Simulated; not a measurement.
# Timings for CHClSiSn: HF and r²SCAN

CHClSiSn (SMILES Cl[Si]1=[Sn]=[CH]1) has 5 atoms, and is taken here as neutral and with spin multiplicity 3, which need not be its ground state. A run at the r²SCAN-D4/def2-SVP level (81 basis functions) took 1.6 s, on 2 threads of an Intel Xeon 6975P-C (Granite Rapids). Every run below took under ten seconds.

Neighbour distances include: Sn–Si 2.75 Å, Sn–C 2.12 Å, Si–Cl 2.08 Å, Si–C 1.84 Å. Single points, computed with an electronic-structure code. Settings: unrestricted. Hardware for each run: 2 threads of an Intel Xeon 6975P-C (Granite Rapids).

| Method | Basis | Energy (hartree) | Wall time | Notes |
| --- | --- | --- | --- | --- |
| r²SCAN-D4 | def2-SVP (81 functions) | −1002.38124 | 1.6 s | no search from other starts; core potential |
| HF | STO-3G (51 functions) | −6741.37312 | 2.7 s |  |

No ratio is drawn from the two times, since the runs differ in settings.

The r²SCAN-D4/def2-SVP run was launched with `dft run input.yaml --threads 2 --pin off --max-ram 4350MiB --events-out events.jsonl --progress --plain --runs-dir runs`.

Each time is the wall time of a single run on a host shared with other jobs, which makes it rough. The program was a development build of December 2026, and later builds may differ in speed. Unless noted, its times include a search for a lower state from other starts. The results hold for the settings shown, and need not be converged.
